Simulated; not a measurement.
# What CAM-B3LYP and PBE0 cost for C2H4MgSi

C2H4MgSi has 8 atoms, and is taken here as neutral and with spin multiplicity 1. A geometry optimisation at the PBE0-D4/def2-TZVP level (155 basis functions) needed 48 s, on 2 threads of an Arm Neoverse V1. Every run below took under a minute.

Neighbour distances at the start include: Mg–Si 2.79 Å, Si–C 1.77 to 1.78 Å, Mg–C 2.11 Å, Mg–H 1.66 Å. Geometry optimisations, computed with an electronic-structure code.
- CAM-B3LYP-D4 (def2-SVP, 84 functions): 26 s on 2 threads of an Intel Xeon Platinum 8488C (Sapphire Rapids); energy −567.79253 hartree, dipole 0.92 D
- PBE0-D4 (def2-TZVP, 155 functions): 48 s on 2 threads of an Arm Neoverse V1; energy −567.77274 hartree, dipole 1.07 D

No ratio is drawn from the two times, since the runs differ in hardware and settings.

The PBE0-D4/def2-TZVP run was launched with `dft run in.yaml --threads 2 --pin off --events-out ev --progress --plain --max-ram 4352MiB`.

Each time is the wall time of a single run on a host shared with other jobs, which makes it rough. The program was a development build of December 2026, and later builds may differ in speed. Unless noted, its times include a search for a lower state from other starts. The results hold for the settings shown, and need not be converged.
